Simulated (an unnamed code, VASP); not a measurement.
What PBE and HSE06 cost for GdS

The system is a crystal of composition GdS. A run at the HSE06 level (2 atoms, 6×6×6 k mesh) took 85 s in the unnamed code, on 2 threads of an Arm Neoverse V1, building on an earlier run.

Cell: 2 atoms, space group P-6m2, edges of 3.782, 3.782 and 3.694 Å, angles of 90°, 90° and 120°, 22.88 Å³ per atom. Single points with forces, stress and populations, run with the unnamed code. Settings: plane waves to 420 eV with PAW. Each one ran with 2 threads of an Arm Neoverse V1.

Method  k mesh   Gap (eV)  Pressure (GPa)  Net moment (μB)  Wall time  Notes
PBE+U   10×10×8  none      3.3             –                12 s       U = 6 eV on Gd; no spin polarisation
HSE06   6×6×6    none      −1.1            7.95             85 s       spin-polarised; started from an earlier run; also fields on a grid

No ratio is drawn from the two times, since the runs differ in settings.

Another cell: 2 atoms, space group P-6m2, edges of 3.713, 3.713 and 3.623 Å, angles of 90°, 90° and 120°, 21.62 Å³ per atom. Single points with forces, stress and populations, computed with VASP 6.6.1. Settings: plane waves to 520 eV with PAW (Gd, S); a 6×6×5 k mesh; spin-polarised. Each one ran with 1 MPI rank on an AMD EPYC 9R45 (Zen 5).

Method    Gap (eV)  Pressure (GPa)  Net moment (μB)  Notes
LDA+U     none      −1.7            7.82             U = 3 eV on Gd
r²SCAN+U  none      5.7             7.95             U = 7 eV on Gd

The HSE06 run was launched with:
    dft run input.yaml --threads 2 --pin off --max-ram 2662MiB --backend cpu --events-out ev --progress --plain --runs-dir out

Times are wall-clock times, each measured once on a shared host, where other jobs can slow it. The unnamed code was a development build of December 2026, and later builds may differ in speed. With spin, its times can include a search for a lower state. Results belong to these settings; their convergence is not shown here.
